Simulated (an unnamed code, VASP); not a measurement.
# The cost of calculations on TiAl

The system is a crystal of composition TiAl. A relaxation of cell and atoms at the B3LYP level (2 atoms, 6×6×3 k mesh) needed 42 s in the unnamed code, on one NVIDIA H100 GPU and 2 threads of an AMD EPYC 7R13 (Zen 3).

Starting cell: 2 atoms, space group P-6m2, edges of 2.867, 2.867 and 4.678 Å, angles of 90°, 90° and 120°, 16.65 Å³ per atom. Relaxations of cell and atoms, run with the unnamed code. Settings: no spin polarisation.

| Method | Basis | k mesh | Relaxed volume (Å³/atom) | Gap (eV) | Wall time | Hardware | Notes |
| --- | --- | --- | --- | --- | --- | --- | --- |
| PBE | PAW, 420 eV | 11×11×6 | 16.72 | none | 15 s | 2 threads, AMD EPYC (Zen 3) |  |
| r²SCAN | PAW, 500 eV | 11×11×6 | 16.53 | none | 13 s | 2 threads, Arm Neoverse V2 |  |
| HF | PAW, 420 eV | 6×6×3 | 17.45 | none | 3.6 min | 1 × NVIDIA H100 + 2 threads, AMD EPYC 7R13 (Zen 3) | also fields on a grid |
| B3LYP | PAW, 420 eV | 6×6×3 | 16.85 | none | 42 s | 1 × NVIDIA H100 + 2 threads, AMD EPYC 7R13 (Zen 3) |  |
| HSE06 | PAW, 420 eV | 6×6×3 | 16.55 | none | 45 s | 1 × NVIDIA H100 + 2 threads, AMD EPYC 7R13 (Zen 3) | also fields on a grid |
| PBE0 | PAW, 420 eV | 6×6×3 | 16.48 | none | 76 s | 2 threads, Intel Xeon at 2.7 GHz |  |

No ratio to PBE is drawn for the higher levels, since the runs differ in hardware and settings.

The cell is the same as at the start above. Single points with forces and stress, computed with VASP 6.6.1. Settings: plane waves to 520 eV with PAW (Al, Ti_sv); no spin polarisation.

| Method | k mesh | Gap (eV) | Pressure (GPa) |
| --- | --- | --- | --- |
| LDA | 9×9×4 | none | −6.0 |
| r²SCAN | 9×9×4 | none | −1.0 |
| HF | 6×6×3 | none | 6.6 |
| PBE0 | 6×6×4 | none | −2.1 |

Each step of the PBE0 (VASP) run was launched with `mpirun -np 1 vasp_std > vasp.out`.

Times are wall-clock times, each measured once on a host shared with other jobs, which makes it rough. Other jobs may have used the GPU too. The times of the unnamed code are those of a development build of December 2026. The results hold for the settings shown, and need not be converged.
